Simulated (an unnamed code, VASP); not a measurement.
# TaF3: results and run times by method

The system is a crystal of composition TaF3. A relaxation of cell and atoms at the HSE06 level (4 atoms, 4×4×4 k mesh) needed 60 s in the unnamed code, on one NVIDIA H100 GPU and 2 threads of an AMD EPYC 7R13 (Zen 3).

Starting cell: 4 atoms, space group Pm-3m, edges of 3.901 Å, angles of 90°, 14.84 Å³ per atom. Relaxations of cell and atoms, run with the unnamed code. Settings: no spin polarisation.

| Method | Basis | k mesh | Relaxed volume (Å³/atom) | Gap (eV) | Wall time | Hardware | Notes |
| --- | --- | --- | --- | --- | --- | --- | --- |
| PBE | PAW, 420 eV | 7×7×7 | 17.55 | none | 14 s | 1 thread, Intel Xeon at 2.3 GHz |  |
| revPBE | PAW, 420 eV | 7×7×7 | 17.92 | none | 14 s | 1 thread, Intel Xeon at 2.3 GHz |  |
| r²SCAN | PAW, 500 eV | 5×5×5 | 17.09 | none | 10 s | 2 threads, Arm Neoverse V1 |  |
| HSE06 | PAW, 420 eV | 4×4×4 | 17.08 | none | 60 s | 1 × NVIDIA H100 + 2 threads, AMD EPYC 7R13 (Zen 3) | also fields on a grid |
| PBE0 | PAW, 420 eV | 4×4×4 | 17.04 | none | 61 s | 1 × NVIDIA H100 + 2 threads, AMD EPYC 7R13 (Zen 3) |  |

No ratio to PBE is drawn for r²SCAN, HSE06 or PBE0, since the runs differ in hardware and settings.

The cell is the same as at the start above. Single points, computed with VASP 6.6.1. Settings: plane waves to 520 eV with PAW (F, Ta_pv); no spin polarisation.

| Method | k mesh | Gap (eV) | Pressure (GPa) | Notes |
| --- | --- | --- | --- | --- |
| PBE | 6×6×6 | none | 26.3 | also fields on a grid |
| r²SCAN | 6×6×6 | none | 23.2 |  |
| HF | 4×4×4 | none | 24.4 |  |
| HSE06 | 6×6×6 | none | 22.5 |  |

Each step of the HSE06 (VASP) run was launched with `mpirun -np 1 vasp_std > vasp.out`.

Each time is the wall time of a single run on a host shared with other jobs, which makes it rough. Other jobs may have used the GPU too. The times of the unnamed code are those of a development build of December 2026. Results belong to these settings; their convergence is not shown here.
